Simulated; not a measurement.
# C3H4BrN3 at 3 levels of theory: results, times and hardware

C3H4BrN3 (SMILES Cc1nc(Br)n[nH]1) has 11 atoms, and is taken here as neutral and with spin multiplicity 1. A run at the CCSD(T)/def2-SVP level (136 basis functions) needed 28 s, on 4 threads of an Arm Neoverse V2. Every run below took under a minute.

Neighbour distances include: C–Br 1.88 Å, N–N 1.35 Å, C–N 1.32 to 1.36 Å, C–C 1.49 Å. Single points, run with an electronic-structure code. Each run used 4 threads of an Arm Neoverse V2.

| Method | Basis | Energy (hartree) | Correlation energy (hartree) | Wall time | Notes |
| --- | --- | --- | --- | --- | --- |
| MP2 | def2-TZVPP (290 functions) | −2853.14005 | −1.35892 | 7.2 s | 15 frozen orbitals |
| CCSD(T) | def2-SVP (136 functions) | −2852.32972 | −1.18448 | 28 s | 15 frozen orbitals |

No cost ratio is given, since the runs differ in settings.

Another geometry was used too. Neighbour distances include: C–Br 1.85 Å, N–N 1.34 Å, C–N 1.31 to 1.35 Å, C–C 1.48 Å. Single point, run with an electronic-structure code. Settings: def2-SVP (136 functions); no search from other starts. r²SCAN-D4 took 1.7 s on 4 threads of an Arm Neoverse V2. Result: energy −2854.44781 hartree.

The CCSD(T)/def2-SVP run was launched with `dft run input.yaml --threads 4 --pin off --max-ram 7830MiB --events-out events.jsonl --progress --plain --runs-dir runs`.

Each time is the wall time of a single run on a host shared with other jobs, which makes it rough. The program was a development build of December 2026, and later builds may differ in speed. Unless noted, its times include a search for a lower state from other starts. Results belong to these settings; their convergence is not shown here.
